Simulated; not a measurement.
# BNH2OClF at 2 levels of theory: results, times and hardware

BNH2OClF (SMILES Cl.FB1NO1) has 7 atoms, and is taken here as neutral and with spin multiplicity 1. A run at the r²SCAN-D4/def2-SVP level (84 basis functions) needed 0.92 s, on 1 thread of an Intel Xeon 6975P-C (Granite Rapids). Every run below took under ten seconds.

Neighbour distances include: N–O 1.50 Å, B–F 1.32 Å, B–O 1.34 Å, B–N 1.42 Å. No bond of normal length joins BNHOF and HCl, which come within 2.34 Å. Single points, run with an electronic-structure code. Each run used 1 thread of an Intel Xeon 6975P-C (Granite Rapids).
- r²SCAN-D4 (def2-SVP, 84 functions; no search from other starts): 0.92 s; energy −715.58335 hartree
- HF (STO-3G, 31 functions): 0.12 s; energy −705.71517 hartree

No cost ratio is given, since the runs differ in settings.

The r²SCAN-D4/def2-SVP run was launched with `dft run input.yaml --threads 1 --pin off --max-ram 2610MiB --events-out events.jsonl --progress --plain --runs-dir runs`.

Times are wall-clock times, each measured once on a shared host, where other jobs can slow it. The program was a development build of December 2026, and later builds may differ in speed. Unless noted, its times include a search for a lower state from other starts. Results belong to these settings; their convergence is not shown here.
